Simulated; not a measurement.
Timings for CH8O3Si2: PBE, CCSD(T) and more

CH8O3Si2 (SMILES CO[SiH](O)[SiH2]O) has 14 atoms, and is taken here as neutral and with spin multiplicity 1. A run at the CCSD(T)/def2-TZVPP level (320 basis functions) needed 26 s, on one NVIDIA H100 GPU and 2 threads of an AMD EPYC 7R13 (Zen 3). Every run below took under a minute.

Neighbour distances include: Si–Si 2.35 Å, Si–O 1.64 to 1.66 Å, C–O 1.41 Å, Si–H 1.49 to 1.50 Å. Single points, computed with an electronic-structure code. Each run used one NVIDIA H100 GPU and 2 threads of an AMD EPYC 7R13 (Zen 3).

Method     Basis                       Energy (hartree)  Correlation energy (hartree)  HOMO–LUMO gap (eV)  Dipole (D)  Wall time  Notes
PBE-D4     def2-TZVPP (320 functions)  −847.24272        –                             4.92                1.09        6.0 s      also forces
r²SCAN-D4  def2-TZVPP (320 functions)  −847.65054        –                             5.54                1.14        5.5 s      also forces
B3LYP-D4   def2-TZVPP (320 functions)  −847.90346        –                             6.67                1.22        4.8 s      also forces
PBE0-D4    def2-TZVPP (320 functions)  −847.30810        –                             7.07                –           7.0 s
ωB97X-V    def2-TZVPP (320 functions)  −847.65807        –                             11.39               –           4.4 s
B2PLYP     def2-TZVPP (320 functions)  −847.41395        –                             –                   –           9.5 s      14 frozen orbitals
MP2        def2-QZVPP (608 functions)  −846.50750        −1.22165                      –                   –           12 s       14 frozen orbitals
CCSD(T)    def2-TZVPP (320 functions)  −846.47555        −1.22154                      –                   –           26 s       14 frozen orbitals

No ratio to PBE-D4/def2-TZVPP is drawn for the higher levels, because of different settings or a GPU on a shared host.

The CCSD(T)/def2-TZVPP run was launched with:
    dft run in.yaml --threads 2 --pin off --events-out ev --progress --plain --max-ram 32768MiB --backend cuda --devices 0, --max-vram 18GiB

Each time is the wall time of a single run on a shared host, where other jobs can slow it. Other jobs may have used the GPU too. The program was a development build of December 2026, and later builds may differ in speed. Unless noted, its times include a search for a lower state from other starts. Results belong to these settings; their convergence is not shown here.
